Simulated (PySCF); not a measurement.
What WP04 and PBE0 cost for C6H11BO3

C6H11BO3 (SMILES CC(C)OC1=CO[BH2-][O+]=C1) has 21 atoms, and is taken here as neutral and with spin multiplicity 1. An NMR calculation at the PBE0/pcSseg-1 level (225 basis functions) finished in 75 s in PySCF, on 1 thread of an Arm Neoverse N1. Every run below took under five minutes.

Neighbour distances include: C–O 1.27 to 1.44 Å, B–O 1.53 Å, C–C 1.40 to 1.52 Å, C–H 1.10 to 1.11 Å. NMR calculations, computed with PySCF 2.14.0 (with in-house routines). Settings: pcSseg-1 (225 functions); density fitting. Each run used 1 thread of an Arm Neoverse N1.

Method  Mean C shielding (ppm)  Mean H shielding (ppm)  HOMO–LUMO gap (eV)  Wall time  Notes
PBE0    77.7                    28.20                   4.75                75 s       continuum solvent, chloroform
WP04    65.3                    28.69                   3.68                79 s

No cost ratio is given, since the runs differ in settings.

Each time is the wall time of a single run on a host shared with other jobs, which makes it rough. The results hold for the settings shown, and need not be converged.
